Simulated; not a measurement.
# How long does CAM-B3LYP take for CH3NOSn?

CH3NOSn (SMILES N=[C]1[O][SnH2]1) has 7 atoms, and is taken here as neutral and with spin multiplicity 1. A geometry optimisation at the CAM-B3LYP-D4/def2-SVP level (83 basis functions) took 53 s, on 2 threads of an Arm Neoverse V2. Every run below took under a minute.

Neighbour distances at the start include: Sn–O 1.91 Å, Sn–C 2.00 Å, C–O 1.47 Å, C–N 1.28 Å. Geometry optimisations, run with an electronic-structure code. Settings: def2-SVP (83 functions); core potential. Each one ran with 2 threads of an Arm Neoverse V2.
- PBE-D4: 37 s; energy −383.83517 hartree, dipole 4.43 D
- CAM-B3LYP-D4: 53 s; energy −383.93222 hartree, dipole 4.63 D

No ratio is drawn from the two times, since the runs differ in settings.

The CAM-B3LYP-D4 run was launched with `dft run input.yaml --threads 2 --pin off --max-ram 3072MiB --backend cpu --events-out ev --progress --plain --runs-dir out`.

Each time is the wall time of a single run on a shared host, where other jobs can slow it. The program was a development build of December 2026, and later builds may differ in speed. Unless noted, its times include a search for a lower state from other starts. Results belong to these settings; their convergence is not shown here.
